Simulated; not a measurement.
C3H4BF3 at 2 levels of theory: results, times and hardware

C3H4BF3 (SMILES BC(=C)C(F)(F)F) has 11 atoms, and is taken here as neutral and with spin multiplicity 3, which need not be its ground state. A run at the PBE0/def2-SVPD level (181 basis functions) needed 7.2 s, on 2 threads of an Intel Xeon Platinum 8488C (Sapphire Rapids). Every run below took under ten seconds.

Neighbour distances include: C–F 1.34 Å, C–C 1.34 to 1.50 Å, B–C 1.55 Å, C–H 1.09 Å. Single point, computed with an electronic-structure code. Settings: def2-SVPD (181 functions); unrestricted. PBE0 took 7.2 s on 2 threads of an Intel Xeon Platinum 8488C (Sapphire Rapids). Result: energy −440.17248 hartree.

Another geometry was used too. Neighbour distances include: C–F 1.34 to 1.35 Å, C–C 1.34 to 1.51 Å, B–C 1.55 Å, C–H 1.08 Å. Single point, computed with an electronic-structure code. Settings: def2-SVP (118 functions); unrestricted; no search from other starts. r²SCAN-D4 took 3.3 s on 2 threads of an Intel Xeon Platinum 8488C (Sapphire Rapids). Result: energy −440.39221 hartree.

The PBE0/def2-SVPD run was launched with:
    dft run input.yaml --threads 2 --pin off --max-ram 5220MiB --events-out events.jsonl --progress --plain --runs-dir runs

Times are wall-clock times, each measured once on a host shared with other jobs, which makes it rough. The times of the program are those of a development build of December 2026. Unless noted, its times include a search for a lower state from other starts. The results hold for the settings shown, and need not be converged.
